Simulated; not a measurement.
# Timings for C4H8K: HF and r²SCAN

C4H8K has 13 atoms, and is taken here with a charge of +1 and with spin multiplicity 1. A run at the r²SCAN-D4/def2-SVP level (120 basis functions) needed 3.3 s, on 2 threads of an Arm Neoverse V1.

Neighbour distances: K–C 3.10 to 3.11 Å, C–C 1.54 Å, K–H 2.84 to 2.89 Å, C–H 1.09 to 1.10 Å. Single points, computed with an electronic-structure code. Hardware for each run: 2 threads of an Arm Neoverse V1.
- r²SCAN-D4 (def2-SVP, 120 functions; no search from other starts): 3.3 s; energy −756.64330 hartree
- HF (STO-3G, 41 functions): 0.22 s; energy −747.29165 hartree

No cost ratio is given, since the runs differ in settings.

The r²SCAN-D4/def2-SVP run was launched with `dft run input.yaml --threads 2 --pin off --max-ram 4350MiB --events-out events.jsonl --progress --plain --runs-dir runs`.

Times are wall-clock times, each measured once on a host shared with other jobs, which makes it rough. The program was a development build of December 2026, and later builds may differ in speed. Unless noted, its times include a search for a lower state from other starts. The results hold for the settings shown, and need not be converged.
